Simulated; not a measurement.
How long does RPA@PBE take for As4P?

As4P has 5 atoms, and is taken here as neutral and with spin multiplicity 2. A run at the RPA@PBE/def2-TZVP level (229 basis functions) needed 10 s, on 4 threads of an Arm Neoverse V2, building on an earlier run. Every run below took under a minute.

Neighbour distances: As–As 2.47 to 2.51 Å, As–P 2.33 to 2.40 Å. Single points, computed with an electronic-structure code. Settings: unrestricted; no search from other starts. Hardware for each run: 4 threads of an Arm Neoverse V2.

Method     Basis                      Energy (hartree)  Correlation energy (hartree)  Wall time  Notes
PBE-D4     def2-TZVP (229 functions)  −9283.49710       –                             5.5 s      started from an earlier run
r²SCAN-D4  def2-TZVP (229 functions)  −9284.90578       –                             16 s       started from an earlier run
HF         STO-3G (81 functions)      −9174.16321       –                             1.6 s
HSE06-D4   def2-TZVP (229 functions)  −9283.76536       –                             15 s       started from an earlier run
PBE0-D4    def2-TZVP (229 functions)  −9283.76344       –                             14 s       started from an earlier run
MP2        def2-TZVP (229 functions)  −9278.78250       −1.16501                      18 s       41 frozen orbitals; started from an earlier run
RPA@PBE    def2-TZVP (229 functions)  −9279.23891       −1.72432                      10 s       41 frozen orbitals; started from an earlier run

No ratio to PBE-D4/def2-TZVP is drawn for the higher levels, because of a start from an earlier run. ⟨S²⟩ of the unrestricted determinant reaches 0.93, against 0.75 for a pure spin state.

The RPA@PBE/def2-TZVP run was launched with:
    dft run in.yaml --threads 4 --pin off --events-out ev --progress --plain --max-ram 8704MiB

Each time is the wall time of a single run on a shared host, where other jobs can slow it. The program was a development build of December 2026, and later builds may differ in speed. Results belong to these settings; their convergence is not shown here.
